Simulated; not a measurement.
# Mg2MnIn3S8: results and run times by method

The system is a crystal of composition Mg2MnIn3S8. A run at the r²SCAN level (14 atoms, 6×6×6 k mesh) took 7.8 min, on 1 thread of an Arm Neoverse V2.

Cell: 14 atoms, space group R-3m, edges of 7.565 Å, angles of 60.7°, 22.21 Å³ per atom. Single points with forces, stress, populations, fields on a grid and field gradients, run with an electronic-structure code. Settings: a 6×6×6 k mesh; spin-polarised. Each run used 1 thread of an Arm Neoverse V2.
- PBE (plane waves to 420 eV with PAW): 4.0 min; no gap, pressure −0.1 GPa, largest force 0.073 eV/Å, net moment 4.00 μB
- r²SCAN (plane waves to 500 eV with PAW): 7.8 min; no gap, pressure −1.5 GPa, largest force 0.216 eV/Å, net moment 4.00 μB

No cost ratio is given, since the runs differ in settings.

The r²SCAN run was launched with `dft run input.yaml --threads 1 --pin off --max-ram 3072MiB --backend cpu --events-out ev --progress --plain --runs-dir out`.

Each time is the wall time of a single run on a host shared with other jobs, which makes it rough. The times of the program are those of a development build of December 2026. With spin, its times can include a search for a lower state. The results hold for the settings shown, and need not be converged.
